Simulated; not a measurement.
# What PBEsol and HSE06 cost for In3Ga13N16

The system is a periodic cell of composition In3Ga13N16. A run at the HSE06 level (96 atoms, 1×1×1 k mesh) took 45 s, on one NVIDIA GB300 GPU and 8 threads of an Arm Neoverse V2. Every run below took under a minute.

Cell: 96 atoms, space group P1, edges of 9.741, 11.255 and 10.572 Å, angles of 90°, 12.07 Å³ per atom. Single point with forces, populations and analysis of states, computed with an electronic-structure code. Settings: plane waves to 420 eV with PAW; a 1×1×1 k mesh; no spin polarisation. HSE06 took 45 s on one NVIDIA GB300 GPU and 8 threads of an Arm Neoverse V2. Result: gap 2.52 eV, largest force 0.147 eV/Å.

Starting cell: 96 atoms, space group P1, edges of 9.750, 11.258 and 10.572 Å, angles of 90°, 12.09 Å³ per atom. Relaxation of the atoms and part of the cell, run with an electronic-structure code. Further output: populations. Settings: plane waves to 420 eV with PAW; a 1×1×1 shifted k mesh; no spin polarisation; symmetry off. PBEsol took 10 s on one NVIDIA GB300 GPU and 8 threads of an Arm Neoverse V2. Result: relaxed volume 12.07 Å³/atom, gap 2.39 eV.

The HSE06 run was launched with `dft run in.yaml --threads 8 --pin off --max-ram 118750MiB --runs-dir r --events-out ev --progress --plain --backend cuda --devices 0,`.

Times are wall-clock times, each measured once on a shared host, where other jobs can slow it. Other jobs may have used the GPU too. The program was a development build of December 2026, and later builds may differ in speed. Gaps are read on the k mesh, which can miss the band edges. Results belong to these settings; their convergence is not shown here.
